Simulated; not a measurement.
# The cost of calculations on ZrH3S3F

ZrH3S3F has 8 atoms, and is taken here with a charge of +1 and with spin multiplicity 2. A run at the MP2/def2-mTZVPP level (153 basis functions) finished in 54 s, on 4 threads of an Arm Neoverse V1. Every run below took under a minute.

Neighbour distances: Zr–S 2.43 Å, Zr–F 1.90 Å, S–H 1.36 Å. Single point, computed with an electronic-structure code. Settings: def2-TZVPD (245 functions); unrestricted; core potential. PBE0 took 38 s on 2 threads of an Arm Neoverse V2. Result: energy −1342.72389 hartree.

Another geometry was used too. Neighbour distances: Zr–S 2.42 Å, Zr–F 1.89 Å, S–H 1.35 Å. Single point with forces, computed with an electronic-structure code. Settings: def2-mTZVPP (153 functions); unrestricted; core potential. MP2 (16 frozen orbitals) took 54 s on 4 threads of an Arm Neoverse V1. Result: energy −1341.15960 hartree, correlation energy −0.89669 hartree.

The MP2/def2-mTZVPP run was launched with `dft run in.yaml --threads 4 --pin off --events-out ev --progress --plain --max-ram 10444MiB`.

Times are wall-clock times, each measured once on a host shared with other jobs, which makes it rough. The times of the program are those of a development build of December 2026. Unless noted, its times include a search for a lower state from other starts. The results hold for the settings shown, and need not be converged.
